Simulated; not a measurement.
# How long does PBE0 take for C3H7F2In?

C3H7F2In (SMILES CC[CH2][In]([F])[F]) has 13 atoms, and is taken here as neutral and with spin multiplicity 3, which need not be its ground state. A run at the PBE0/def2-SVPD level (194 basis functions) took 17 s, on 2 threads of an Arm Neoverse V1. Every run below took under a minute.

Neighbour distances: In–F 1.96 to 1.97 Å, In–C 2.15 Å, C–C 1.52 Å, C–H 1.10 to 1.11 Å. Single point, computed with an electronic-structure code. Settings: def2-SVPD (194 functions); unrestricted; core potential. PBE0 took 17 s on 2 threads of an Arm Neoverse V1. Result: energy −507.67694 hartree.

Another geometry was used too. Neighbour distances: In–F 2.00 Å, In–C 2.28 Å, C–C 1.50 to 1.52 Å, C–H 1.09 to 1.10 Å. Single point, computed with an electronic-structure code. Settings: def2-SVP (131 functions); unrestricted; no search from other starts; core potential. r²SCAN-D4 took 6.3 s on 2 threads of an Arm Neoverse V1. Result: energy −507.92388 hartree.

The PBE0/def2-SVPD run was launched with `dft run input.yaml --threads 2 --pin off --max-ram 6090MiB --events-out events.jsonl --progress --plain --runs-dir runs`.

Times are wall-clock times, each measured once on a shared host, where other jobs can slow it. The times of the program are those of a development build of December 2026. Unless noted, its times include a search for a lower state from other starts. The results hold for the settings shown, and need not be converged.
